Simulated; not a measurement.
# Timings for C2H6NO: PBE and B3LYP

C2H6NO (SMILES C=C(N)[OH2+]) has 10 atoms, and is taken here with a charge of +1 and with spin multiplicity 1. A geometry optimisation at the B3LYP-D4/STO-3G level (26 basis functions) finished in 37 s, on 1 thread of an Arm Neoverse V2.

Neighbour distances at the start include: C–O 1.51 Å, C–N 1.36 Å, C–C 1.32 Å, O–H 0.98 Å. Geometry optimisations, computed with an electronic-structure code.

| Method | Basis | Energy (hartree) | Wall time | Hardware | Notes |
| --- | --- | --- | --- | --- | --- |
| PBE | def2-SVP (86 functions) | −209.07636 | 1.8 min | 1 thread, Intel Xeon at 2.7 GHz |  |
| B3LYP-D4 | STO-3G (26 functions) | −206.83385 | 37 s | 1 thread, Arm Neoverse V2 | no search from other starts |

No cost ratio is given, since the runs differ in hardware and settings.

The B3LYP-D4/STO-3G run was launched with `dft run input.yaml --threads 1 --pin off --max-ram 2048MiB --backend cpu --events-out ev --progress --plain --runs-dir out`.

Times are wall-clock times, each measured once on a shared host, where other jobs can slow it. The times of the program are those of a development build of December 2026. Unless noted, its times include a search for a lower state from other starts. Results belong to these settings; their convergence is not shown here.
